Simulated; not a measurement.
# Na3: results and run times by method

Na3 has 3 atoms, and is taken here with a charge of +1 and with spin multiplicity 3, which need not be its ground state. A run at the CCSD(T)/def2-TZVPP level (96 basis functions) took 3.8 s, on 4 threads of an Intel Xeon Platinum 8581C (Emerald Rapids), building on an earlier run. Every run below took under ten seconds.

Neighbour distances: Na–Na 3.76 Å. Single points, run with an electronic-structure code. Settings: unrestricted. Each one ran with 4 threads of an Intel Xeon Platinum 8581C (Emerald Rapids).

| Method | Basis | Energy (hartree) | Correlation energy (hartree) | Wall time | Notes |
| --- | --- | --- | --- | --- | --- |
| BLYP | def2-TZVP (96 functions) | −486.69376 | – | 0.90 s | no search from other starts; started from an earlier run |
| PBE | def2-TZVP (96 functions) | −486.34484 | – | 0.70 s | no search from other starts; started from an earlier run |
| r²SCAN | def2-TZVP (96 functions) | −486.60219 | – | 1.6 s | no search from other starts; started from an earlier run |
| HF | STO-3G (27 functions) | −479.15165 | – | 0.10 s | no search from other starts |
| CAM-B3LYP | def2-TZVP (96 functions) | −486.65910 | – | 1.1 s | no search from other starts; started from an earlier run |
| LC-ωPBE | def2-TZVP (96 functions) | −486.49092 | – | 0.90 s | no search from other starts; started from an earlier run |
| PBE0 | def2-TZVP (96 functions) | −486.39091 | – | 0.90 s | started from an earlier run |
| B2PLYP | def2-TZVP (96 functions) | −486.48465 | – | 0.95 s | 3 frozen orbitals; no search from other starts; started from an earlier run |
| MP2 | def2-TZVP (96 functions) | −485.91588 | −0.48807 | 0.40 s | 3 frozen orbitals; no search from other starts; started from an earlier run |
| RPA@PBE | def2-TZVP (96 functions) | −486.16694 | −0.75177 | 1.1 s | 3 frozen orbitals; no search from other starts; started from an earlier run |
| CCSD(T) | def2-TZVPP (96 functions) | −485.93825 | −0.51043 | 3.8 s | 3 frozen orbitals; no search from other starts; started from an earlier run |

No ratio to PBE/def2-TZVP is drawn for the higher levels, because of different settings or a start from an earlier run.

The CCSD(T)/def2-TZVPP run was launched with `dft run in.yaml --threads 4 --pin off --events-out ev --progress --plain --max-ram 3916MiB`.

Times are wall-clock times, each measured once on a shared host, where other jobs can slow it. The times of the program are those of a development build of December 2026. Unless noted, its times include a search for a lower state from other starts. The results hold for the settings shown, and need not be converged.
